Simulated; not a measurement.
What PBE and HSE06 cost for B64SbN63

The system is a supercell of composition B64SbN63 with a charge of −1 per cell. A run at the HSE06 level (128 atoms, 1×1×1 shifted k mesh) finished in 58 s, on one NVIDIA H100 GPU and 4 threads of an AMD EPYC 7R13 (Zen 3), building on an earlier run.

Cell: 128 atoms, edges of 9.953, 9.953 and 12.991 Å, angles of 90°, 90° and 120°, 8.71 Å³ per atom. Single points with forces, run with an electronic-structure code. Settings: spin-polarised; total moment held. Each run used one NVIDIA H100 GPU and 4 threads of an AMD EPYC 7R13 (Zen 3).

Method  Basis                         k mesh         Gap (eV)  Largest force (eV/Å)  Net moment (μB)  Wall time  Notes
PBE     PAW (an earlier set), 420 eV  2×2×2 shifted  0.32      0.094                 1.00             25 s       started from an earlier run; also populations, field gradients and analysis of states
r²SCAN  PAW (an earlier set), 500 eV  1×1×1 shifted  0.65      0.194                 1.00             5.1 s
HSE06   PAW (an earlier set), 420 eV  1×1×1 shifted  0.96      0.312                 1.00             58 s       started from an earlier run; also populations, field gradients and analysis of states

No ratio to PBE is drawn for r²SCAN or HSE06, since the runs differ in settings.

Times are wall-clock times, each measured once on a host shared with other jobs, which makes it rough. Other jobs may have used the GPU too. The times of the program are those of a development build of December 2026. With spin, its times can include a search for a lower state. Gaps lie between the cell's highest filled and lowest empty level on the k mesh. The 1×1×1 mesh is coarse, and a denser one would cost more. The results hold for the settings shown, and need not be converged.
